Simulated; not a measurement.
# How long does ωB97 take for C5H13Ga?

C5H13Ga has 19 atoms, and is taken here with a charge of +1 and with spin multiplicity 2. A run at the ωB97/def2-TZVP level (281 basis functions) finished in 56 s, on 4 threads of an Arm Neoverse V2. Every run below took under a minute.

Neighbour distances: Ga–C 1.98 Å, C–C 1.52 to 1.53 Å, C–H 1.10 to 1.11 Å. Single point, computed with an electronic-structure code. Settings: def2-TZVP (281 functions); unrestricted; no search from other starts. ωB97 took 56 s on 4 threads of an Arm Neoverse V2. Result: energy −2123.06649 hartree.

Another geometry was used too. Neighbour distances: Ga–C 1.82 to 1.83 Å, C–C 1.40 to 1.41 Å, C–H 1.01 to 1.02 Å. The geometry need not be a minimum. Single point with forces, computed with an electronic-structure code. Settings: def2-SVP (167 functions); unrestricted; no search from other starts. LDA took 3.2 s on 4 threads of an Arm Neoverse V2. Result: energy −2117.43162 hartree.

The ωB97/def2-TZVP run was launched with `dft run in.yaml --threads 4 --pin off --events-out ev --progress --plain --max-ram 4787MiB`.

Times are wall-clock times, each measured once on a shared host, where other jobs can slow it. The program was a development build of December 2026, and later builds may differ in speed. Results belong to these settings; their convergence is not shown here.
